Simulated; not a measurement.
# How long does CCSD(T) take for CH2ISi2?

CH2ISi2 (SMILES C1[Si]2[I][Si]12) has 6 atoms, and is taken here as neutral and with spin multiplicity 2. A run at the CCSD(T)/def2-SVP level (86 basis functions) finished in 15 s, on 2 threads of an Arm Neoverse V1. Every run below took under a minute.

Neighbour distances: Si–I 2.76 Å, Si–Si 2.64 Å, Si–C 1.92 Å, C–H 1.10 Å. Single points, run with an electronic-structure code. Settings: unrestricted; core potential. Each run used 2 threads of an Arm Neoverse V1.

| Method | Basis | Energy (hartree) | Correlation energy (hartree) | Dipole (D) | Wall time | Notes |
| --- | --- | --- | --- | --- | --- | --- |
| PBE0 | def2-TZVPD (200 functions) | −915.71623 | – | 1.51 | 12 s | also forces |
| MP2 | def2-TZVPP (193 functions) | −914.40154 | −0.86429 | – | 13 s | 15 frozen orbitals |
| CCSD(T) | def2-SVP (86 functions) | −913.75371 | −0.47356 | – | 15 s | 15 frozen orbitals |

No ratio to PBE0/def2-TZVPD is drawn for MP2/def2-TZVPP or CCSD(T)/def2-SVP, since the runs differ in settings.

The CCSD(T)/def2-SVP run was launched with `dft run input.yaml --threads 2 --pin off --max-ram 4350MiB --events-out events.jsonl --progress --plain --runs-dir runs`.

Times are wall-clock times, each measured once on a shared host, where other jobs can slow it. The program was a development build of December 2026, and later builds may differ in speed. Unless noted, its times include a search for a lower state from other starts. Results belong to these settings; their convergence is not shown here.
